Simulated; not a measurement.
# How long does MP2 take for Ti3Si5?

Ti3Si5 has 8 atoms, and is taken here as neutral and with spin multiplicity 1. A run at the MP2/def2-TZVP level (320 basis functions) finished in 3.5 min, on 4 threads of an Arm Neoverse V1, building on an earlier run.

Neighbour distances: Ti–Ti 2.23 to 2.65 Å, Ti–Si 2.44 to 2.73 Å, Si–Si 2.31 to 2.52 Å. Single points, run with an electronic-structure code. Settings: no search from other starts. Hardware for each run: 4 threads of an Arm Neoverse V1.

| Method | Basis | Energy (hartree) | Correlation energy (hartree) | HOMO–LUMO gap (eV) | Wall time | Notes |
| --- | --- | --- | --- | --- | --- | --- |
| PBE-D4 | def2-TZVP (320 functions) | −3994.52184 | – | 0.04 | 13 s | started from an earlier run |
| r²SCAN-D4 | def2-TZVP (320 functions) | −3995.61742 | – | 0.26 | 32 s | started from an earlier run |
| HF | 6-31G (146 functions) | −3989.08396 | – | 5.91 | 11 s |  |
| B3LYP-D4 | 6-31G (146 functions) | −3995.47198 | – | 1.62 | 13 s |  |
| PBE0-D4 | def2-TZVP (320 functions) | −3994.59766 | – | 1.97 | 50 s | started from an earlier run |
| ωB97X-V | def2-TZVP (320 functions) | −3995.07341 | – | 5.71 | 4.8 min | started from an earlier run |
| MP2 | def2-TZVP (320 functions) | −3991.37047 | −1.82016 | – | 3.5 min | 40 frozen orbitals; started from an earlier run |

With matching settings and hardware, B3LYP-D4/6-31G took about 1.2 times as long as HF/6-31G. No ratio to HF/6-31G is drawn for PBE0-D4/def2-TZVP, ωB97X-V/def2-TZVP or MP2/def2-TZVP, since the runs differ in settings.

The MP2/def2-TZVP run was launched with `dft run in.yaml --threads 4 --pin off --events-out ev --progress --plain --max-ram 6963MiB`.

Times are wall-clock times, each measured once on a host shared with other jobs, which makes it rough. The program was a development build of December 2026, and later builds may differ in speed. Results belong to these settings; their convergence is not shown here.
